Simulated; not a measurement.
# KSnH2OF: results and run times by method

KSnH2OF has 6 atoms, and is taken here as neutral and with spin multiplicity 1. A run at the r²SCAN-D4/def2-SVP level (88 basis functions) took 2.5 s, on 2 threads of an Arm Neoverse V1. Every run below took under ten seconds.

Neighbour distances include: K–Sn 3.23 Å, Sn–F 2.37 Å, Sn–O 2.18 Å, K–F 2.09 Å. No bond of normal length joins KSnHOF and H, which come within 2.19 Å. Single points, computed with an electronic-structure code. Each one ran with 2 threads of an Arm Neoverse V1.

| Method | Basis | Energy (hartree) | Wall time | Notes |
| --- | --- | --- | --- | --- |
| r²SCAN-D4 | def2-SVP (88 functions) | −990.28230 | 2.5 s | no search from other starts; core potential |
| HF | STO-3G (52 functions) | −6729.25071 | 0.74 s |  |

No ratio is drawn from the two times, since the runs differ in settings.

The r²SCAN-D4/def2-SVP run was launched with `dft run input.yaml --threads 2 --pin off --max-ram 4350MiB --events-out events.jsonl --progress --plain --runs-dir runs`.

Each time is the wall time of a single run on a host shared with other jobs, which makes it rough. The times of the program are those of a development build of December 2026. Unless noted, its times include a search for a lower state from other starts. The results hold for the settings shown, and need not be converged.
